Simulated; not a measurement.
# The cost of calculations on CH2FSi

CH2FSi has 5 atoms, and is taken here as neutral and with spin multiplicity 2. A run at the CCSD(T)/def2-TZVPP level (132 basis functions) needed 18 s, on 2 threads of an Arm Neoverse V2.

Neighbour distances: Si–C 1.92 Å, C–F 1.45 Å, C–H 1.09 Å. Single points, computed with an electronic-structure code. Settings: def2-TZVPP (132 functions); unrestricted. Each run used 2 threads of an Arm Neoverse V2.
- PBE-D4: 4.3 s; energy −428.30988 hartree
- r²SCAN-D4: 11 s; energy −428.50548 hartree
- B3LYP-D4: 6.5 s; energy −428.62798 hartree
- PBE0-D4: 2.7 s; energy −428.33609 hartree
- ωB97M-V: 29 s; energy −428.53680 hartree
- CCSD(T) (7 frozen orbitals): 18 s; energy −427.91441 hartree, correlation energy −0.54435 hartree

No ratio to PBE-D4 is drawn for the higher levels, because of different settings or searches for a lower state.

The CCSD(T) run was launched with `dft run in.yaml --threads 2 --pin off --events-out ev --progress --plain --max-ram 4352MiB`.

Each time is the wall time of a single run on a shared host, where other jobs can slow it. The times of the program are those of a development build of December 2026. Unless noted, its times include a search for a lower state from other starts. The results hold for the settings shown, and need not be converged.
